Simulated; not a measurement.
Li5Al5 at 8 levels of theory: results, times and hardware

Li5Al5 has 10 atoms, and is taken here with a charge of +1 and with spin multiplicity 2. A run at the CCSD(T)/def2-SVP level (135 basis functions) needed 42 s, on 4 threads of an Arm Neoverse V2, building on an earlier run. Every run below took under a minute.

Neighbour distances: Al–Al 2.57 to 3.01 Å, Li–Al 2.64 to 2.87 Å. Single points, computed with an electronic-structure code. Settings: unrestricted; no search from other starts. Hardware for each run: 4 threads of an Arm Neoverse V2.

Method     Basis                      Energy (hartree)  Correlation energy (hartree)  Wall time  Notes
LDA        def2-TZVP (255 functions)  −1243.81712       –                             4.1 s      started from an earlier run
PBE-D4     def2-TZVP (255 functions)  −1248.93383       –                             10 s       started from an earlier run; also forces
r²SCAN-D4  def2-TZVP (255 functions)  −1249.54372       –                             56 s       started from an earlier run
HF         STO-3G (70 functions)      −1231.76541       –                             1.4 s
PBE0-D4    def2-TZVP (255 functions)  −1249.05091       –                             23 s       started from an earlier run
PBE-QIDH   def2-TZVP (255 functions)  −1248.59800       –                             31 s       25 frozen orbitals; started from an earlier run
MP2        def2-TZVP (255 functions)  −1247.30587       −0.59835                      18 s       25 frozen orbitals; started from an earlier run
CCSD(T)    def2-SVP (135 functions)   −1246.71348       −0.45559                      42 s       25 frozen orbitals; started from an earlier run

No ratio to PBE-D4/def2-TZVP is drawn for the higher levels, since the runs differ in settings. ⟨S²⟩ of the unrestricted determinant reaches 1.44, against 0.75 for a pure spin state. The T1 diagnostic reaches 0.049, so coupled cluster is less dependable here than usual.

The CCSD(T)/def2-SVP run was launched with:
    dft run in.yaml --threads 4 --pin off --events-out ev --progress --plain --max-ram 4787MiB

Each time is the wall time of a single run on a host shared with other jobs, which makes it rough. The program was a development build of December 2026, and later builds may differ in speed. The results hold for the settings shown, and need not be converged.
